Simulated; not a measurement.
Timings for C2H2Br2Cl2: PBE, CCSD(T) and more

C2H2Br2Cl2 has 8 atoms, and is taken here with a charge of +1 and with spin multiplicity 2. A run at the CCSD(T)/def2-TZVPP level (270 basis functions) finished in 42 s, on one NVIDIA H100 GPU and 2 threads of an AMD EPYC 7R13 (Zen 3). Every run below took under five minutes.

Neighbour distances: C–Br 1.94 Å, C–Cl 1.76 Å, C–C 1.52 Å, C–H 1.09 Å. Single points, computed with an electronic-structure code. Settings: unrestricted.

Method     Basis                       Energy (hartree)  Correlation energy (hartree)  Wall time  Hardware                                            Notes
PBE-D4     def2-TZVPP (270 functions)  −6144.59728       –                             27 s       2 threads, AMD EPYC 7R13 (Zen 3)
r²SCAN-D4  def2-TZVPP (270 functions)  −6145.68703       –                             50 s       2 threads, AMD EPYC 7R13 (Zen 3)
B3LYP-D4   def2-TZVPP (270 functions)  −6145.91153       –                             59 s       2 threads, AMD EPYC 7R13 (Zen 3)
PBE0-D4    def2-TZVPP (270 functions)  −6144.83193       –                             44 s       2 threads, AMD EPYC 7R13 (Zen 3)
ωB97M-V    def2-TZVPP (270 functions)  −6145.43561       –                             3.1 min    2 threads, AMD EPYC 7R13 (Zen 3)
B2PLYP     def2-TZVPP (270 functions)  −6144.70915       –                             73 s       2 threads, AMD EPYC 7R13 (Zen 3)                    30 frozen orbitals
MP2        def2-QZVPP (492 functions)  −6142.45824       −1.93381                      34 s       1 × NVIDIA H100 + 2 threads, AMD EPYC 7R13 (Zen 3)  30 frozen orbitals
CCSD(T)    def2-TZVPP (270 functions)  −6141.75173       −1.35518                      42 s       1 × NVIDIA H100 + 2 threads, AMD EPYC 7R13 (Zen 3)  30 frozen orbitals

No ratio to PBE-D4/def2-TZVPP is drawn for the higher levels, because of different hardware or settings or searches for a lower state.

The CCSD(T)/def2-TZVPP run was launched with:
    dft run in.yaml --threads 2 --pin off --events-out ev --progress --plain --max-ram 22528MiB --backend cuda --devices 0, --max-vram 18GiB

Times are wall-clock times, each measured once on a host shared with other jobs, which makes it rough. Other jobs may have used the GPU too. The times of the program are those of a development build of December 2026. Unless noted, its times include a search for a lower state from other starts. Results belong to these settings; their convergence is not shown here.
